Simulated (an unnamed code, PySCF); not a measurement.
# Timings for C4H4S: LDA, CCSD(T) and more

C4H4S (SMILES CC#CC=S) has 9 atoms, and is taken here as neutral and with spin multiplicity 1. A run at the CCSD(T)/def2-TZVPP level (222 basis functions) finished in 2.7 min in the unnamed code, on 2 threads of an Arm Neoverse V1.

Neighbour distances: C–S 1.62 Å, C–C 1.21 to 1.44 Å, C–H 1.09 Å. Single points, computed with the unnamed code. Hardware for each run: 2 threads of an Arm Neoverse V1.

| Method | Basis | Energy (hartree) | Correlation energy (hartree) | HOMO–LUMO gap (eV) | Dipole (D) | Wall time | Notes |
| --- | --- | --- | --- | --- | --- | --- | --- |
| LDA | def2-TZVPP (222 functions) | −550.19632 | – | 1.65 | – | 1.9 s |  |
| BLYP-D4 | def2-TZVPP (222 functions) | −552.96539 | – | 1.74 | – | 3.1 s |  |
| B97M-V | def2-TZVPP (222 functions) | −552.91412 | – | 2.18 | – | 15 s |  |
| r²SCAN-D4 | def2-TZVPP (222 functions) | −552.88710 | – | 2.03 | 3.76 | 7.5 s | also forces |
| HF | cc-pVTZ (210 functions) | −551.31548 | – | – | 3.64 | 21 s | also forces |
| HSE06-D4 | def2-TZVPP (222 functions) | −552.66423 | – | 3.03 | – | 4.8 s |  |
| PBE0-D4 | def2-TZVPP (222 functions) | −552.68055 | – | 3.81 | – | 4.3 s |  |
| r²SCAN0-D4 | def2-TZVPP (222 functions) | −552.86029 | – | 3.99 | – | 8.0 s |  |
| B2PLYP | def2-TZVPP (222 functions) | −552.74499 | – | – | – | 10 s | 9 frozen orbitals |
| MP2 | def2-QZVPP (418 functions) | −552.18372 | −0.85125 | – | – | 36 s | 9 frozen orbitals |
| RPA@PBE | def2-TZVPP (222 functions) | −552.55697 | −1.29417 | – | – | 9.0 s | 9 frozen orbitals |
| CCSD(T) | def2-TZVPP (222 functions) | −552.18818 | −0.87332 | – | – | 2.7 min | 9 frozen orbitals |

With matching settings and hardware, B2PLYP/def2-TZVPP took about 5.2 times as long as LDA/def2-TZVPP, RPA@PBE/def2-TZVPP about 4.7 times and CCSD(T)/def2-TZVPP about 84 times. No ratio to LDA/def2-TZVPP is drawn for r²SCAN-D4/def2-TZVPP or MP2/def2-QZVPP, since the runs differ in settings.

Another geometry was used too. Neighbour distances: C–S 1.63 Å, C–C 1.21 to 1.44 Å, C–H 1.09 Å. TDDFT calculations with polarisability, run with PySCF 2.14.0 (with in-house routines). Settings: def2-SVPD (139 functions); density fitting. Hardware for each run: 1 thread of an Arm Neoverse V2.

| Method | Lowest singlet excitation (eV) | HOMO–LUMO gap (eV) | Notes |
| --- | --- | --- | --- |
| revPBE | 2.03 | 1.85 | 6 singlets and 2 triplets; continuum solvent, chloroform |
| PBE0 | 2.04 | 3.73 | 6 singlets and 2 triplets |

The CCSD(T)/def2-TZVPP run was launched with `dft run in.yaml --threads 2 --pin off --events-out ev --progress --plain --max-ram 4352MiB`.

Each time is the wall time of a single run on a host shared with other jobs, which makes it rough. The times of the unnamed code are those of a development build of December 2026. Unless noted, its times include a search for a lower state from other starts. Results belong to these settings; their convergence is not shown here.
